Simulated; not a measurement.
# How long does r²SCAN take for C2H10AlNSi?

C2H10AlNSi (SMILES [CH3][Al]([SiH3])[CH2]N) has 15 atoms, and is taken here as neutral and with spin multiplicity 1. A run at the r²SCAN-D4/def2-SVP level (128 basis functions) needed 4.8 s, on 2 threads of an AMD EPYC (Zen 3). Every run below took under ten seconds.

Neighbour distances include: Al–Si 2.43 Å, Al–C 1.99 to 2.03 Å, C–N 1.49 Å, Si–H 1.48 Å. Single points, computed with an electronic-structure code. Each run used 2 threads of an AMD EPYC (Zen 3).

| Method | Basis | Energy (hartree) | HOMO–LUMO gap (eV) | Wall time | Notes |
| --- | --- | --- | --- | --- | --- |
| r²SCAN-D4 | def2-SVP (128 functions) | −668.47036 | 2.41 | 4.8 s | no search from other starts |
| HF | STO-3G (43 functions) | −658.99792 | – | 0.55 s |  |

No cost ratio is given, since the runs differ in settings.

The r²SCAN-D4/def2-SVP run was launched with `dft run input.yaml --threads 2 --pin off --max-ram 5220MiB --events-out events.jsonl --progress --plain --runs-dir runs`.

Each time is the wall time of a single run on a host shared with other jobs, which makes it rough. The program was a development build of December 2026, and later builds may differ in speed. Unless noted, its times include a search for a lower state from other starts. Results belong to these settings; their convergence is not shown here.
